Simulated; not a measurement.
# C3H10NO: results and run times by method

C3H10NO (SMILES COC(C)[NH3+]) has 15 atoms, and is taken here with a charge of +1 and with spin multiplicity 3, which need not be its ground state. A run at the PBE0/def2-SVPD level (183 basis functions) finished in 36 s, on 2 threads of an AMD EPYC (Zen 3). Every run below took under a minute.

Neighbour distances include: C–O 1.35 to 1.43 Å, C–N 1.59 Å, C–C 1.51 Å, N–H 1.03 Å. Single point, run with an electronic-structure code. Settings: def2-SVPD (183 functions); unrestricted. PBE0 took 36 s on 2 threads of an AMD EPYC (Zen 3). Result: energy −249.32974 hartree.

Another geometry was used too. Neighbour distances include: C–O 1.35 to 1.43 Å, C–N 1.58 Å, C–C 1.51 Å, N–H 1.03 Å. Single point, run with an electronic-structure code. Settings: def2-SVP (120 functions); unrestricted; no search from other starts. r²SCAN-D4 took 15 s on 2 threads of an AMD EPYC (Zen 3). Result: energy −249.44890 hartree.

The PBE0/def2-SVPD run was launched with `dft run input.yaml --threads 2 --pin off --max-ram 4350MiB --events-out events.jsonl --progress --plain --runs-dir runs`.

Each time is the wall time of a single run on a shared host, where other jobs can slow it. The times of the program are those of a development build of December 2026. Unless noted, its times include a search for a lower state from other starts. The results hold for the settings shown, and need not be converged.
